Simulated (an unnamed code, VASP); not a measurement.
# RbCu2Br3: results and run times by method

The system is a crystal of composition RbCu2Br3. A relaxation of cell and atoms at the r²SCAN+rVV10 level (12 atoms, 4×4×4 k mesh) finished in 19 s in the unnamed code, on one NVIDIA H100 GPU and 2 threads of an AMD EPYC 7R13 (Zen 3).

Starting cell: 12 atoms, space group Cmcm, edges of 8.097, 8.097 and 5.135 Å, angles of 90°, 90° and 103.1°, 27.32 Å³ per atom. Relaxation of cell and atoms, computed with the unnamed code. Settings: plane waves to 500 eV with PAW; a 4×4×4 k mesh; no spin polarisation. r²SCAN+rVV10 took 19 s on one NVIDIA H100 GPU and 2 threads of an AMD EPYC 7R13 (Zen 3). Result: relaxed volume 27.10 Å³/atom, gap 2.13 eV.

The cell is the same as at the start above. Single point with forces and stress, run with VASP 6.6.1. Settings: plane waves to 600 eV with PAW (Br, Cu, Rb_sv); a 4×4×4 k mesh; no spin polarisation; PBEsol. Result: gap 1.70 eV, pressure 0.1 GPa, largest force 0.021 eV/Å.

Each time is the wall time of a single run on a host shared with other jobs, which makes it rough. Other jobs may have used the GPU too. The times of the unnamed code are those of a development build of December 2026. Gaps are read on the k mesh, which can miss the band edges. Results belong to these settings; their convergence is not shown here.
